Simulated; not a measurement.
# Timings for Si20H27: PBE, PBE-QIDH and more

Si20H27 has 47 atoms, and is taken here with a charge of +2 and with spin multiplicity 2. A run at the PBE-QIDH/def2-SVP level (495 basis functions) finished in 25 s, on one NVIDIA H100 GPU and 2 threads of an AMD EPYC 7R13 (Zen 3), building on an earlier run. Every run below took under a minute.

Neighbour distances: Si–Si 2.28 to 2.44 Å, Si–H 1.50 to 1.51 Å. Single points, run with an electronic-structure code. Settings: def2-SVP (495 functions); unrestricted; no search from other starts; density fitting. Each run used one NVIDIA H100 GPU and 2 threads of an AMD EPYC 7R13 (Zen 3).

| Method | Energy (hartree) | Wall time | Notes |
| --- | --- | --- | --- |
| PBE-D4 | −5800.96186 | 13 s | started from an earlier run |
| PBE0-D4 | −5801.53090 | 19 s |  |
| PBE-QIDH | −5799.50923 | 25 s | 100 frozen orbitals; started from an earlier run |

No ratio to PBE-D4 is drawn for PBE0-D4 or PBE-QIDH, because of different settings or a start from an earlier run.

The PBE-QIDH run was launched with `dft run in.yaml --threads 2 --pin off --events-out ev --progress --plain --max-ram 32768MiB --backend cuda --devices 0, --max-vram 18GiB`.

Times are wall-clock times, each measured once on a shared host, where other jobs can slow it. Other jobs may have used the GPU too. The program was a development build of December 2026, and later builds may differ in speed. The results hold for the settings shown, and need not be converged.
